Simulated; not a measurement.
# Timings for C6H6BrF: r²SCAN, CCSD(T) and more

C6H6BrF (SMILES FC1=CC(Br)CC=C1) has 14 atoms, and is taken here as neutral and with spin multiplicity 1. A run at the CCSD(T)/def2-SVP level (160 basis functions) finished in 3.6 min, on 2 threads of an Intel Xeon at 2.5 GHz (Skylake/Cascade Lake).

Neighbour distances: C–Br 2.01 Å, C–F 1.33 Å, C–C 1.34 to 1.52 Å, C–H 1.09 to 1.11 Å. Single points, computed with an electronic-structure code. Each one ran with 2 threads of an Intel Xeon at 2.5 GHz (Skylake/Cascade Lake).
- MP2 (def2-TZVPP, 349 functions; 16 frozen orbitals): 63 s; energy −2904.13282 hartree, correlation energy −1.48426 hartree
- CCSD(T) (def2-SVP, 160 functions; 16 frozen orbitals): 3.6 min; energy −2903.25251 hartree, correlation energy −1.29800 hartree

No ratio is drawn from the two times, since the runs differ in settings.

Another geometry was used too. Neighbour distances: C–Br 2.03 Å, C–F 1.34 Å, C–C 1.33 to 1.52 Å, C–H 1.08 to 1.10 Å. Single point, run with an electronic-structure code. Settings: def2-SVP (160 functions); no search from other starts. r²SCAN-D4 took 7.5 s on 2 threads of an Intel Xeon at 2.5 GHz (Skylake/Cascade Lake). Result: energy −2905.47442 hartree, HOMO–LUMO gap 3.59 eV.

The CCSD(T)/def2-SVP run was launched with `dft run input.yaml --threads 2 --pin off --max-ram 5220MiB --events-out events.jsonl --progress --plain --runs-dir runs`.

Times are wall-clock times, each measured once on a host shared with other jobs, which makes it rough. The times of the program are those of a development build of December 2026. Unless noted, its times include a search for a lower state from other starts. Results belong to these settings; their convergence is not shown here.
